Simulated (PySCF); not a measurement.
# What B97-D and B97-2 cost for CH11Cl4FS4Si6

CH11Cl4FS4Si6 (SMILES C[SiH](Cl)S[SiH](Cl)S[SiH]([SiH3])S[SiH](F)S[SiH](Cl)Cl) has 27 atoms, and is taken here as neutral and with spin multiplicity 1. An NMR calculation at the B97-2/6-31G* level (302 basis functions) took 3.4 min in PySCF, on 1 thread of an Arm Neoverse V1. Every run below took under five minutes.

Neighbour distances include: Si–Cl 2.00 to 2.01 Å, Si–S 2.11 to 2.21 Å, Si–Si 2.33 Å, Si–F 1.62 Å. NMR calculations, run with PySCF 2.14.0 (with in-house routines). Settings: 6-31G* (302 functions); density fitting. Hardware for each run: 1 thread of an Arm Neoverse V1.
- B97-D: 3.0 min; mean C shielding 182.4 ppm, mean H shielding 28.39 ppm, HOMO–LUMO gap 4.34 eV
- B97-2 (also field gradients): 3.4 min; mean C shielding 186.9 ppm, mean H shielding 28.43 ppm, HOMO–LUMO gap 5.98 eV

No ratio is drawn from the two times, since the runs differ in settings.

Each time is the wall time of a single run on a host shared with other jobs, which makes it rough. The results hold for the settings shown, and need not be converged.
